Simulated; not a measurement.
# The cost of calculations on CH2Cl2Si2

CH2Cl2Si2 (SMILES C1[Si-]2[Cl+][Si-]1[Cl+]2) has 7 atoms, and is taken here as neutral and with spin multiplicity 1. A run at the CCSD(T)/def2-SVP level (96 basis functions) needed 8.7 s, on 1 thread of an Arm Neoverse V2. Every run below took under a minute.

Neighbour distances: Si–Cl 2.41 Å, Si–C 1.91 Å, C–H 1.10 Å. Single points, computed with an electronic-structure code. Hardware for each run: 1 thread of an Arm Neoverse V2.
- MP2 (def2-TZVPP, 227 functions; 21 frozen orbitals): 13 s; energy −1536.73713 hartree, correlation energy −0.76041 hartree
- CCSD(T) (def2-SVP, 96 functions; 21 frozen orbitals): 8.7 s; energy −1536.05816 hartree, correlation energy −0.64286 hartree

No ratio is drawn from the two times, since the runs differ in settings.

The CCSD(T)/def2-SVP run was launched with `dft run input.yaml --threads 1 --pin off --max-ram 2610MiB --events-out events.jsonl --progress --plain --runs-dir runs`.

Each time is the wall time of a single run on a host shared with other jobs, which makes it rough. The times of the program are those of a development build of December 2026. Unless noted, its times include a search for a lower state from other starts. The results hold for the settings shown, and need not be converged.
